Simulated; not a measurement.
The cost of calculations on C2H10OSi

C2H10OSi has 14 atoms, and is taken here as neutral and with spin multiplicity 1. A run at the CCSD(T)/def2-TZVPP level (275 basis functions) needed 97 s, on 8 threads of an Arm Neoverse V2. Every run below took under five minutes.

Neighbour distances include: Si–C 1.87 Å, C–O 1.41 Å, Si–H 1.49 Å, O–H 0.96 Å. No bond of normal length joins CH6Si and CH4O, which come within 2.32 Å. The geometry need not be a minimum. Single points, run with an electronic-structure code. Each run used 8 threads of an Arm Neoverse V2.

Method     Basis                       Energy (hartree)  Correlation energy (hartree)  HOMO–LUMO gap (eV)  Wall time  Notes
LDA        def2-TZVPP (275 functions)  −444.48228        –                             –                   0.80 s
PBE-D4     def2-TZVPP (275 functions)  −446.65167        –                             –                   1.2 s
B97M-V     def2-TZVPP (275 functions)  −446.90823        –                             –                   5.0 s
r²SCAN-D4  def2-TZVPP (275 functions)  −446.88551        –                             –                   2.4 s
HF         STO-3G (34 functions)       −440.05073        –                             –                   0.10 s
B3LYP-D4   def2-TZVPP (275 functions)  −447.05427        –                             –                   1.4 s
PBE0-D4    def2-TZVPP (275 functions)  −446.70106        –                             8.74                1.6 s
ωB97M-V    def2-TZVPP (275 functions)  −446.89033        –                             –                   4.4 s
PBE-QIDH   def2-TZVPP (275 functions)  −446.59162        –                             –                   3.2 s      8 frozen orbitals
MP2        def2-QZVPP (541 functions)  −446.23544        −0.80199                      –                   14 s       8 frozen orbitals
RPA@PBE    def2-TZVPP (275 functions)  −446.66813        −1.29944                      –                   3.3 s      8 frozen orbitals
CCSD(T)    def2-TZVPP (275 functions)  −446.25026        −0.83369                      –                   97 s       8 frozen orbitals

On like hardware and at like settings, PBE-QIDH/def2-TZVPP took about 2.6 times as long as PBE-D4/def2-TZVPP, RPA@PBE/def2-TZVPP about 2.7 times and CCSD(T)/def2-TZVPP about 81 times. No ratio to PBE-D4/def2-TZVPP is drawn for MP2/def2-QZVPP, since the runs differ in settings.

The CCSD(T)/def2-TZVPP run was launched with:
    dft run in.yaml --threads 8 --pin off --events-out ev --progress --plain --max-ram 19148MiB

Each time is the wall time of a single run on a host shared with other jobs, which makes it rough. The times of the program are those of a development build of December 2026. Unless noted, its times include a search for a lower state from other starts. The results hold for the settings shown, and need not be converged.
